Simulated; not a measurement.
# What PBE and CCSD(T) cost for ZnH3O

ZnH3O (SMILES [OH2+][ZnH]) has 5 atoms, and is taken here with a charge of +1 and with spin multiplicity 1. A run at the CCSD(T)/def2-TZVPP level (137 basis functions) finished in 12 s, on 2 threads of an Arm Neoverse V1. Every run below took under a minute.

Neighbour distances: Zn–O 1.94 Å, Zn–H 1.50 Å, O–H 0.97 Å. Single points, computed with an electronic-structure code. Settings: def2-TZVPP (137 functions). Hardware for each run: 2 threads of an Arm Neoverse V1.
- PBE-D4: 1.1 s; energy −1855.84051 hartree
- r²SCAN-D4: 2.5 s; energy −1856.13841 hartree
- B3LYP-D4: 1.6 s; energy −1856.24927 hartree
- PBE0-D4: 1.3 s; energy −1855.86185 hartree, HOMO–LUMO gap 8.03 eV
- ωB97M-V: 4.7 s; energy −1856.06477 hartree
- CCSD(T) (10 frozen orbitals): 12 s; energy −1854.94400 hartree, correlation energy −0.73402 hartree

At the same numerical settings on the same kind of machine, r²SCAN-D4 took about 2.2 times as long as PBE-D4, ωB97M-V about 4.2 times and CCSD(T) about 11 times.

The CCSD(T) run was launched with `dft run in.yaml --threads 2 --pin off --events-out ev --progress --plain --max-ram 4352MiB`.

Times are wall-clock times, each measured once on a host shared with other jobs, which makes it rough. The times of the program are those of a development build of December 2026. Unless noted, its times include a search for a lower state from other starts. The results hold for the settings shown, and need not be converged.
